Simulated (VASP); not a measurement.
# The cost of calculations on HfTi2S4

The system is a crystal of composition HfTi2S4. A run at the r²SCAN level (7 atoms, 12×12×4 k mesh) needed 25 min in VASP, with 1 MPI rank on an Intel Xeon (Emerald Rapids).

Cell: 7 atoms, space group P-3m1, edges of 3.366, 3.366 and 12.910 Å, angles of 90°, 90° and 120°, 18.09 Å³ per atom. Single points with forces and stress, run with VASP 6.6.1. Settings: a 12×12×4 k mesh; no spin polarisation.

| Method | Basis | Gap (eV) | Pressure (GPa) | Largest force (eV/Å) | Wall time | Hardware | Notes |
| --- | --- | --- | --- | --- | --- | --- | --- |
| PBE | PAW (Hf_pv, S, Ti_sv), 520 eV | none | −0.2 | 0.053 | 8.0 min | 1 MPI rank, AMD EPYC 9R45 (Zen 5) | also fields on a grid |
| r²SCAN | PAW (Hf_pv, S, Ti_sv), 550 eV | none | −1.1 | 0.161 | 25 min | 1 MPI rank, Intel Xeon (Emerald Rapids) |  |

No ratio is drawn from the two times, since the runs differ in hardware and settings. The time of r²SCAN includes a first step with PBE, which took 9.9 min.

Each step of the r²SCAN run was launched with `mpirun -np 1 vasp_std > vasp.out`.

Times are wall-clock times, each measured once on a shared host, where other jobs can slow it. The results hold for the settings shown, and need not be converged.
